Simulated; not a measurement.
How long does CCSD(T) take for CHClFTe?

CHClFTe (SMILES FC(Cl)[Te]) has 5 atoms, and is taken here as neutral and with spin multiplicity 2. A run at the CCSD(T)/def2-SVP level (77 basis functions) needed 71 s, on 1 thread of an AMD EPYC (Zen 3).

Neighbour distances: C–Te 2.17 Å, C–Cl 1.78 Å, C–F 1.34 Å, C–H 1.10 Å. Single points, computed with an electronic-structure code. Settings: unrestricted; core potential. Hardware for each run: 1 thread of an AMD EPYC (Zen 3).

Method   Basis                       Energy (hartree)  Correlation energy (hartree)  Dipole (D)  Wall time  Notes
PBE0     def2-TZVPD (191 functions)  −866.53131        –                             1.28        2.2 min    also forces
MP2      def2-TZVPP (168 functions)  −865.47231        −1.04012                      –           62 s       11 frozen orbitals
CCSD(T)  def2-SVP (77 functions)     −864.68428        −0.59716                      –           71 s       11 frozen orbitals

No ratio to PBE0/def2-TZVPD is drawn for MP2/def2-TZVPP or CCSD(T)/def2-SVP, since the runs differ in settings.

Another geometry was used too. Neighbour distances: C–Te 2.17 Å, C–Cl 1.77 Å, C–F 1.35 Å, C–H 1.09 Å. Single point, computed with an electronic-structure code. Settings: def2-SVP (77 functions); unrestricted; no search from other starts; core potential. r²SCAN-D4 took 9.9 s on 1 thread of an AMD EPYC (Zen 3). Result: energy −866.48168 hartree.

The CCSD(T)/def2-SVP run was launched with:
    dft run input.yaml --threads 1 --pin off --max-ram 2610MiB --events-out events.jsonl --progress --plain --runs-dir runs

Each time is the wall time of a single run on a shared host, where other jobs can slow it. The times of the program are those of a development build of December 2026. Unless noted, its times include a search for a lower state from other starts. Results belong to these settings; their convergence is not shown here.
